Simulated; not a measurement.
# How long does r²SCAN take for C3H2SZn?

C3H2SZn has 7 atoms, and is taken here as neutral and with spin multiplicity 1. A run at the r²SCAN-D4/def2-SVP level (101 basis functions) took 4.2 s, on 2 threads of an Intel Xeon at 2.5 GHz (Skylake/Cascade Lake). Every run below took under ten seconds.

Neighbour distances: Zn–C 2.29 Å, C–S 1.65 Å, C–C 1.33 to 1.46 Å, C–H 1.07 Å. Single points, run with an electronic-structure code. Each run used 2 threads of an Intel Xeon at 2.5 GHz (Skylake/Cascade Lake).

| Method | Basis | Energy (hartree) | HOMO–LUMO gap (eV) | Wall time | Notes |
| --- | --- | --- | --- | --- | --- |
| r²SCAN-D4 | def2-SVP (101 functions) | −2292.39076 | 2.03 | 4.2 s | no search from other starts |
| HF | STO-3G (44 functions) | −2263.54984 | – | 6.6 s |  |

No ratio is drawn from the two times, since the runs differ in settings.

The r²SCAN-D4/def2-SVP run was launched with `dft run input.yaml --threads 2 --pin off --max-ram 4350MiB --events-out events.jsonl --progress --plain --runs-dir runs`.

Times are wall-clock times, each measured once on a host shared with other jobs, which makes it rough. The program was a development build of December 2026, and later builds may differ in speed. Unless noted, its times include a search for a lower state from other starts. The results hold for the settings shown, and need not be converged.
